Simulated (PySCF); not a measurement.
# The cost of calculations on C4H11N2PSi

C4H11N2PSi (SMILES CN(C)P1(=N[SiH3])C=C1) has 19 atoms, and is taken here as neutral and with spin multiplicity 1. An NMR calculation at the PBE0/pcSseg-1 level (205 basis functions) needed 27 s in PySCF, on 1 thread of an AMD EPYC 7R13 (Zen 3). Every run below took under a minute.

Neighbour distances include: P–N 1.55 to 1.67 Å, C–P 1.75 Å, Si–N 1.71 Å, C–N 1.44 to 1.45 Å. NMR calculations, run with PySCF 2.14.0 (with in-house routines). Settings: pcSseg-1 (205 functions); density fitting. Each run used 1 thread of an AMD EPYC 7R13 (Zen 3).
- KT2: 43 s; mean C shielding 82.1 ppm, mean H shielding 26.66 ppm, HOMO–LUMO gap 3.65 eV
- PBE0 (continuum solvent, dimethylsulfoxide): 27 s; mean C shielding 78.3 ppm, mean H shielding 26.79 ppm, HOMO–LUMO gap 5.89 eV

No ratio is drawn from the two times, since the runs differ in settings.

Each time is the wall time of a single run on a shared host, where other jobs can slow it. Results belong to these settings; their convergence is not shown here.
